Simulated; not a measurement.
Timings for C34H24F6: PBE and PBE0

C34H24F6 has 64 atoms, and is taken here with a charge of −1 and with spin multiplicity 2. A run at the PBE0-D4/def2-SVP level (680 basis functions) took 12 s, on one NVIDIA H100 GPU and 2 threads of an AMD EPYC 7R13 (Zen 3). Every run below took under a minute.

Neighbour distances: C–F 1.35 to 1.36 Å, C–C 1.35 to 1.51 Å, C–H 1.10 Å. Single points, run with an electronic-structure code. Settings: def2-SVP (680 functions); unrestricted; no search from other starts; density fitting. Hardware for each run: one NVIDIA H100 GPU and 2 threads of an AMD EPYC 7R13 (Zen 3).

Method   Energy (hartree)  Wall time  Notes
PBE-D4   −1905.68475       7.5 s      started from an earlier run
PBE0-D4  −1905.77683       12 s

No cost ratio is given, since the runs differ in settings.

The PBE0-D4 run was launched with:
    dft run in.yaml --threads 2 --pin off --events-out ev --progress --plain --max-ram 32768MiB --backend cuda --devices 0, --max-vram 18GiB

Times are wall-clock times, each measured once on a shared host, where other jobs can slow it. Other jobs may have used the GPU too. The program was a development build of December 2026, and later builds may differ in speed. The results hold for the settings shown, and need not be converged.
